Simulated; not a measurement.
Timings for C5H5F3O: HF and r²SCAN

C5H5F3O (SMILES C=C1CC1OC(F)(F)F) has 14 atoms, and is taken here as neutral and with spin multiplicity 1. A run at the r²SCAN-D4/def2-SVP level (151 basis functions) took 1.8 s, on 4 threads of an Arm Neoverse V1. Every run below took under ten seconds.

Neighbour distances: C–F 1.33 to 1.35 Å, C–O 1.31 to 1.43 Å, C–C 1.31 to 1.51 Å, C–H 1.08 to 1.09 Å. Single points, computed with an electronic-structure code. Hardware for each run: 4 threads of an Arm Neoverse V1.

Method     Basis                     Energy (hartree)  Wall time  Notes
r²SCAN-D4  def2-SVP (151 functions)  −567.52992        1.8 s      no search from other starts
HF         STO-3G (50 functions)     −557.81394        0.22 s

No cost ratio is given, since the runs differ in settings.

The r²SCAN-D4/def2-SVP run was launched with:
    dft run input.yaml --threads 4 --pin off --max-ram 7830MiB --events-out events.jsonl --progress --plain --runs-dir runs

Each time is the wall time of a single run on a host shared with other jobs, which makes it rough. The program was a development build of December 2026, and later builds may differ in speed. Unless noted, its times include a search for a lower state from other starts. Results belong to these settings; their convergence is not shown here.
